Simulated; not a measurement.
# Timings for CH6NO2: r²SCAN, CCSD(T) and more

CH6NO2 (SMILES OC[NH2+]O) has 10 atoms, and is taken here with a charge of +1 and with spin multiplicity 1. A run at the CCSD(T)/def2-TZVP level (160 basis functions) needed 22 s, on 2 threads of an Intel Xeon Platinum 8488C (Sapphire Rapids). Every run below took under a minute.

Neighbour distances include: N–O 1.38 Å, C–O 1.39 Å, C–N 1.49 Å, O–H 0.96 to 0.98 Å. Single points, run with an electronic-structure code. Each one ran with 2 threads of an Intel Xeon Platinum 8488C (Sapphire Rapids).
- r²SCAN-D4 (def2-SVP, 86 functions; no search from other starts): 0.77 s; energy −246.26613 hartree
- HF (STO-3G, 26 functions): 0.10 s; energy −242.07477 hartree

No ratio is drawn from the two times, since the runs differ in settings.

Another geometry was used too. Neighbour distances include: N–O 1.37 Å, C–O 1.37 Å, C–N 1.50 Å, O–H 0.97 to 0.98 Å. Single point, computed with an electronic-structure code. Settings: def2-TZVP (160 functions). CCSD(T) (4 frozen orbitals) took 22 s on 2 threads of an Intel Xeon Platinum 8488C (Sapphire Rapids). Result: energy −246.22959 hartree, correlation energy −0.90066 hartree.

The CCSD(T)/def2-TZVP run was launched with `dft run input.yaml --threads 2 --pin off --max-ram 4350MiB --events-out events.jsonl --progress --plain --runs-dir runs`.

Each time is the wall time of a single run on a shared host, where other jobs can slow it. The times of the program are those of a development build of December 2026. Unless noted, its times include a search for a lower state from other starts. Results belong to these settings; their convergence is not shown here.
